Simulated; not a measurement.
# Timings for AlOCl: PBE, CCSD(T) and more

AlOCl has 3 atoms, and is taken here with a charge of +1 and with spin multiplicity 4, which need not be its ground state. A run at the CCSD(T)/def2-QZVPP level (197 basis functions) took 18 min, on 4 threads of an Arm Neoverse V1.

Neighbour distances: Al–Cl 2.10 Å, Al–O 1.75 Å. Single points, run with an electronic-structure code.

| Method | Basis | Energy (hartree) | Correlation energy (hartree) | Wall time | Hardware | Notes |
| --- | --- | --- | --- | --- | --- | --- |
| BLYP | cc-pVDZ (50 functions) | −777.43604 | – | 14 s | 1 thread, Intel Xeon at 2.5 GHz | unrestricted |
| PBE | cc-pVDZ (50 functions) | −777.03275 | – | 17 s | 1 thread, Intel Xeon at 2.5 GHz | unrestricted |
| r²SCAN | cc-pVDZ (50 functions) | −777.34064 | – | 45 s | 1 thread, Intel Xeon at 2.5 GHz | unrestricted |
| HF | cc-pVDZ (50 functions) | −775.94314 | – | 20 s | 1 thread, Intel Xeon at 2.5 GHz | unrestricted |
| B3LYP | cc-pVDZ (50 functions) | −777.45897 | – | 7.5 s | 1 thread, Intel Xeon at 2.5 GHz | unrestricted |
| PBE0 | cc-pVDZ (50 functions) | −777.08029 | – | 8.0 s | 1 thread, Intel Xeon at 2.5 GHz | unrestricted |
| ωB97M-V | cc-pVDZ (50 functions) | −777.35908 | – | 27 s | 1 thread, Intel Xeon at 2.5 GHz | unrestricted |
| PBE-QIDH | cc-pVDZ (50 functions) | −776.84471 | – | 9.5 s | 1 thread, Intel Xeon at 2.5 GHz | 11 frozen orbitals; unrestricted |
| MP2 | cc-pVDZ (50 functions) | −776.22088 | −0.27774 | 15 s | 1 thread, Intel Xeon at 2.5 GHz | no frozen orbitals; unrestricted |
| RPA@PBE | cc-pVDZ (50 functions) | −776.42833 | −0.58270 | 22 s | 1 thread, Intel Xeon at 2.5 GHz | 11 frozen orbitals; unrestricted |
| SC-NEVPT2(11,8) | cc-pVDZ (50 functions) | −776.19712 | – | 1.8 min | 1 thread, Intel Xeon at 2.5 GHz | frozen core; restricted open-shell; also forces |
| CCSD(T) | cc-pVDZ (50 functions) | −776.25137 | −0.30823 | 81 s | 1 thread, Intel Xeon at 2.5 GHz | 11 frozen orbitals; unrestricted |
| CCSD(T) | def2-TZVPP (115 functions) | −776.41249 | −0.41549 | 45 s | 1 × NVIDIA H100 + 2 threads, AMD EPYC 7R13 (Zen 3) | 11 frozen orbitals; unrestricted |
| CCSD(T) | def2-QZVPP (197 functions) | −776.47209 | −0.45207 | 18 min | 4 threads, Arm Neoverse V1 | 11 frozen orbitals; unrestricted |
| CCSDT(Q) | cc-pVDZ (50 functions) | −776.26049 | −0.31735 | 4.0 min | 1 thread, Intel Xeon at 2.5 GHz | 11 frozen orbitals; unrestricted |

No ratio to PBE/cc-pVDZ is drawn for the higher levels, because of different hardware or settings or searches for a lower state. CCSDT(Q)/cc-pVDZ lies 9.12 millihartree below CCSD(T)/cc-pVDZ. The T1 diagnostic reaches 0.097, so coupled cluster is less dependable here than usual. A busy host probably lengthened the run of HF/cc-pVDZ.

The CCSD(T)/def2-QZVPP run was launched with `dft run in.yaml --threads 4 --pin off --events-out ev --progress --plain --max-ram 9574MiB`.

Each time is the wall time of a single run on a host shared with other jobs, which makes it rough. Other jobs may have used the GPU too. The program was a development build of December 2026, and later builds may differ in speed. Unless noted, its times include a search for a lower state from other starts. Results belong to these settings; their convergence is not shown here.
